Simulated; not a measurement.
# Timings for CH5B3N4S: r²SCAN, CCSD(T) and more

CH5B3N4S (SMILES N#CB1NBNBN1S) has 14 atoms, and is taken here as neutral and with spin multiplicity 1. A run at the CCSD(T)/def2-SVP level (155 basis functions) took 83 s, on 2 threads of an Arm Neoverse V1. Every run below took under five minutes.

Neighbour distances include: N–S 1.75 Å, C–N 1.17 Å, B–N 1.43 to 1.45 Å, B–C 1.56 Å. Single points, run with an electronic-structure code. Hardware for each run: 2 threads of an Arm Neoverse V1.

| Method | Basis | Energy (hartree) | Correlation energy (hartree) | Wall time | Notes |
| --- | --- | --- | --- | --- | --- |
| MP2 | def2-TZVPP (360 functions) | −731.94280 | −1.40132 | 23 s | 13 frozen orbitals |
| CCSD(T) | def2-SVP (155 functions) | −731.26290 | −1.23487 | 83 s | 13 frozen orbitals |

No cost ratio is given, since the runs differ in settings.

Another geometry was used too. Neighbour distances include: N–S 1.74 Å, C–N 1.15 Å, B–N 1.41 to 1.43 Å, B–C 1.53 Å. Single point, computed with an electronic-structure code. Settings: def2-SVP (155 functions); no search from other starts. r²SCAN-D4 took 3.9 s on 2 threads of an Arm Neoverse V1. Result: energy −732.49746 hartree, HOMO–LUMO gap 4.25 eV.

The CCSD(T)/def2-SVP run was launched with `dft run input.yaml --threads 2 --pin off --max-ram 5220MiB --events-out events.jsonl --progress --plain --runs-dir runs`.

Each time is the wall time of a single run on a shared host, where other jobs can slow it. The program was a development build of December 2026, and later builds may differ in speed. Unless noted, its times include a search for a lower state from other starts. Results belong to these settings; their convergence is not shown here.
